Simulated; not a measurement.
# Timings for Al2N2H6F2: HF and r²SCAN

Al2N2H6F2 has 12 atoms, and is taken here as neutral and with spin multiplicity 1. A run at the r²SCAN-D4/def2-SVP level (122 basis functions) needed 3.0 s, on 2 threads of an Arm Neoverse V1.

Neighbour distances include: Al–Al 2.68 Å, Al–F 1.65 Å, Al–N 1.80 to 2.04 Å, Al–H 1.54 to 1.60 Å. Single points, run with an electronic-structure code. Hardware for each run: 2 threads of an Arm Neoverse V1.

| Method | Basis | Energy (hartree) | HOMO–LUMO gap (eV) | Wall time | Notes |
| --- | --- | --- | --- | --- | --- |
| r²SCAN-D4 | def2-SVP (122 functions) | −797.31222 | 5.36 | 3.0 s | no search from other starts |
| HF | STO-3G (44 functions) | −785.21854 | – | 0.22 s |  |

No ratio is drawn from the two times, since the runs differ in settings.

The r²SCAN-D4/def2-SVP run was launched with `dft run input.yaml --threads 2 --pin off --max-ram 5220MiB --events-out events.jsonl --progress --plain --runs-dir runs`.

Times are wall-clock times, each measured once on a shared host, where other jobs can slow it. The times of the program are those of a development build of December 2026. Unless noted, its times include a search for a lower state from other starts. Results belong to these settings; their convergence is not shown here.
